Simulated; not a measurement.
# Timings for SnSi16N24: PBE, HSE06 and more

The system is a supercell of composition SnSi16N24. A run at the HSE06 level (41 atoms, 1×1×1 shifted k mesh) took 11 s, on one NVIDIA H100 GPU and 4 threads of an AMD EPYC 7R13 (Zen 3).

Cell: 41 atoms, edges of 7.664, 7.664 and 8.779 Å, angles of 90°, 90° and 120°, 10.89 Å³ per atom. Single points with forces, run with an electronic-structure code. Settings: no spin polarisation. Each run used one NVIDIA H100 GPU and 4 threads of an AMD EPYC 7R13 (Zen 3).
- PBE (plane waves to 420 eV with PAW; 2×2×2 shifted mesh): 3.8 s; gap 0.04 eV, largest force 0.341 eV/Å
- r²SCAN (plane waves to 500 eV with PAW; 1×1×1 shifted mesh): 2.4 s; gap 0.15 eV, largest force 0.325 eV/Å
- HSE06 (plane waves to 420 eV with PAW; 1×1×1 shifted mesh): 11 s; gap 0.63 eV, largest force 0.631 eV/Å

No ratio to PBE is drawn for r²SCAN or HSE06, since the runs differ in settings. At one k point in this cell, the results of HSE06 may be off.

Times are wall-clock times, each measured once on a host shared with other jobs, which makes it rough. Other jobs may have used the GPU too. The program was a development build of December 2026, and later builds may differ in speed. Gaps lie between the cell's highest filled and lowest empty level on the k mesh. The 1×1×1 mesh is coarse, and a denser one would cost more. The results hold for the settings shown, and need not be converged.
